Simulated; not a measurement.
# What PBE and PBE0 cost for B16

B16 has 16 atoms, and is taken here with a charge of +1 and with spin multiplicity 2. A run at the PBE0-D4/def2-SVP level (224 basis functions) needed 21 s, on 4 threads of an Arm Neoverse V2. Every run below took under a minute.

Neighbour distances: B–B 1.57 to 1.83 Å. Single points, run with an electronic-structure code. Settings: def2-SVP (224 functions); unrestricted; no search from other starts. Each run used 4 threads of an Arm Neoverse V2.
- PBE-D4 (started from an earlier run): 8.0 s; energy −396.18176 hartree
- PBE0-D4: 21 s; energy −396.22542 hartree
- r²SCANh-D4 (started from an earlier run): 30 s; energy −396.49149 hartree

No ratio to PBE-D4 is drawn for PBE0-D4 or r²SCANh-D4, because of different settings or a start from an earlier run.

The PBE0-D4 run was launched with `dft run in.yaml --threads 4 --pin off --events-out ev --progress --plain --max-ram 6963MiB`.

Each time is the wall time of a single run on a host shared with other jobs, which makes it rough. The program was a development build of December 2026, and later builds may differ in speed. Results belong to these settings; their convergence is not shown here.
